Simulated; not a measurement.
# The cost of calculations on CH2F2Si

CH2F2Si has 6 atoms, and is taken here with a charge of −1 and with spin multiplicity 2. A run at the r²SCAN-D4/def2-SVPD level (106 basis functions) needed 4.2 s, on 2 threads of an Intel Xeon 6975P-C (Granite Rapids).

Neighbour distances: Si–F 1.68 Å, Si–C 1.79 Å, C–H 1.08 to 1.09 Å. No bond of normal length joins CH2FSi and F, which come within 11.25 Å. Single points, run with an electronic-structure code. Settings: unrestricted. Hardware for each run: 2 threads of an Intel Xeon 6975P-C (Granite Rapids).

| Method | Basis | Energy (hartree) | Wall time | Notes |
| --- | --- | --- | --- | --- |
| r²SCAN-D4 | def2-SVPD (106 functions) | −528.08291 | 4.2 s | no search from other starts |
| HF | STO-3G (26 functions) | −519.93203 | 0.68 s |  |

No cost ratio is given, since the runs differ in settings. ⟨S²⟩ of the unrestricted determinant reaches 1.25, against 0.75 for a pure spin state.

The r²SCAN-D4/def2-SVPD run was launched with `dft run input.yaml --threads 2 --pin off --max-ram 4350MiB --events-out events.jsonl --progress --plain --runs-dir runs`.

Each time is the wall time of a single run on a shared host, where other jobs can slow it. The times of the program are those of a development build of December 2026. Unless noted, its times include a search for a lower state from other starts. The results hold for the settings shown, and need not be converged.
